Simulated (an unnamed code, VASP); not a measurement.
# PdGe2S3: results and run times by method

The system is a crystal of composition PdGe2S3. A relaxation of cell and atoms at the r²SCAN+rVV10 level (6 atoms, 8×8×8 k mesh) finished in 4.1 min in the unnamed code, on 2 threads of an Arm Neoverse V2.

Starting cell: 6 atoms, space group Immm, edges of 6.254 Å, angles of 131.4°, 60.7° and 145.9°, 16.99 Å³ per atom. Relaxation of cell and atoms, run with the unnamed code. Settings: plane waves to 500 eV with PAW; an 8×8×8 k mesh; no spin polarisation. r²SCAN+rVV10 took 4.1 min on 2 threads of an Arm Neoverse V2. Result: relaxed volume 17.26 Å³/atom, no gap.

The cell is the same as at the start above. Single point with forces, stress and fields on a grid, computed with VASP 6.6.1. Settings: plane waves to 500 eV with PAW (Ge_d, Pd, S); a 6×6×6 k mesh; no spin polarisation; PBEsol, with 1 MPI rank on an Intel Xeon. Result: no gap, pressure 0.1 GPa, largest force 0.009 eV/Å.

The r²SCAN+rVV10 run was launched with `dft run input.yaml --threads 2 --pin off --max-ram 2211MiB --backend cpu --events-out ev --progress --plain --runs-dir out`.

Times are wall-clock times, each measured once on a shared host, where other jobs can slow it. The times of the unnamed code are those of a development build of December 2026. The results hold for the settings shown, and need not be converged.
